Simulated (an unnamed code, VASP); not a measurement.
# How long does r²SCAN take for Co3Pt3O6?

The system is a slab of composition Co3Pt3O6. A relaxation of the atoms at the r²SCAN level (12 atoms, 12×12×1 k mesh) finished in 13 min in the unnamed code, on 2 threads of an AMD EPYC (Zen 3).

Starting cell: 12 atoms, edges of 2.822, 2.822 and 30.793 Å, angles of 90°, 90° and 120°. Relaxation of the atoms, computed with the unnamed code. Further output: fields on a grid. Settings: plane waves to 500 eV with PAW; a 12×12×1 k mesh; no spin polarisation. r²SCAN took 13 min on 2 threads of an AMD EPYC (Zen 3). Result: no gap.

Another structure of this composition, at the start: 12 atoms, edges of 2.810, 2.810 and 30.710 Å, angles of 90°, 90° and 120°. Relaxation of the atoms, computed with VASP 6.6.1. Settings: plane waves to 520 eV with PAW (Co, O, Pt); a 12×12×1 k mesh; no spin polarisation; PBEsol. Result: no gap.

The r²SCAN run was launched with `dft run input.yaml --threads 2 --pin off --max-ram 5120MiB --backend cpu --events-out ev --progress --plain --runs-dir out`.

Each time is the wall time of a single run on a host shared with other jobs, which makes it rough. The unnamed code was a development build of December 2026, and later builds may differ in speed. Results belong to these settings; their convergence is not shown here.
